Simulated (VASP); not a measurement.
# Zr4Br4: results and run times by method

The system is a slab of composition Zr4Br4. A run at the r²SCAN level (8 atoms, 6×6×1 k mesh) finished in 28 min in VASP, with 1 MPI rank on an Intel Xeon.

Cell: 8 atoms, edges of 3.531, 3.531 and 30.767 Å, angles of 90°, 90° and 60.2°. Single points with forces and stress, run with VASP 6.6.1. Settings: a 6×6×1 k mesh; no spin polarisation.

| Method | Basis | Gap (eV) | Largest force (eV/Å) | Wall time | Hardware | Notes |
| --- | --- | --- | --- | --- | --- | --- |
| PBE+U | PAW (Br, Zr_sv), 400 eV | none | 0.600 | 4.0 min | 1 MPI rank, Intel Xeon Platinum 8375C (Ice Lake) | U = 5.3 eV on Zr |
| r²SCAN | PAW (Br, Zr_sv), 520 eV | 0.06 | 0.039 | 28 min | 1 MPI rank, Intel Xeon |  |

No cost ratio is given, since the runs differ in hardware and settings. The time of r²SCAN includes a first step with PBE, which took 4.1 min.

Each step of the r²SCAN run was launched with `mpirun -np 1 vasp_std > vasp.out`.

Times are wall-clock times, each measured once on a host shared with other jobs, which makes it rough. Gaps lie between the cell's highest filled and lowest empty level on the k mesh. The results hold for the settings shown, and need not be converged.
